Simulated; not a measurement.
# The cost of calculations on NaCaSnHS

NaCaSnHS has 5 atoms, and is taken here as neutral and with spin multiplicity 1. A run at the r²SCAN-D4/def2-SVP level (88 basis functions) took 2.8 s, on 2 threads of an Intel Xeon at 2.7 GHz. Every run below took under ten seconds.

Neighbour distances include: Ca–Sn 2.85 Å, Sn–S 2.29 Å, Na–Sn 3.27 Å, Ca–S 3.48 Å. Single points, computed with an electronic-structure code. Each run used 2 threads of an Intel Xeon at 2.7 GHz.
- r²SCAN-D4 (def2-SVP, 88 functions; no search from other starts; core potential): 2.8 s; energy −1452.68599 hartree
- HF (STO-3G, 59 functions): 1.7 s; energy −7186.78108 hartree

No cost ratio is given, since the runs differ in settings.

The r²SCAN-D4/def2-SVP run was launched with `dft run input.yaml --threads 2 --pin off --max-ram 4350MiB --events-out events.jsonl --progress --plain --runs-dir runs`.

Each time is the wall time of a single run on a host shared with other jobs, which makes it rough. The times of the program are those of a development build of December 2026. Unless noted, its times include a search for a lower state from other starts. Results belong to these settings; their convergence is not shown here.
